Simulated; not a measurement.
How long does r²SCAN take for CHClF2Ge?

CHClF2Ge (SMILES [F][Ge]([F])=[CH]Cl) has 6 atoms, and is taken here as neutral and with spin multiplicity 1. A run at the r²SCAN-D4/def2-SVP level (97 basis functions) finished in 2.9 s, on 1 thread of an Arm Neoverse V1. Every run below took under ten seconds.

Neighbour distances: Ge–F 1.79 Å, Ge–C 2.06 Å, C–Cl 1.66 Å, C–H 1.10 Å. Single points, run with an electronic-structure code. Each one ran with 1 thread of an Arm Neoverse V1.

Method     Basis                    Energy (hartree)  HOMO–LUMO gap (eV)  Wall time  Notes
r²SCAN-D4  def2-SVP (97 functions)  −2774.84235       1.57                2.9 s      no search from other starts
HF         STO-3G (43 functions)    −2740.26084       –                   0.89 s

No ratio is drawn from the two times, since the runs differ in settings.

The r²SCAN-D4/def2-SVP run was launched with:
    dft run input.yaml --threads 1 --pin off --max-ram 2610MiB --events-out events.jsonl --progress --plain --runs-dir runs

Each time is the wall time of a single run on a host shared with other jobs, which makes it rough. The times of the program are those of a development build of December 2026. Unless noted, its times include a search for a lower state from other starts. Results belong to these settings; their convergence is not shown here.
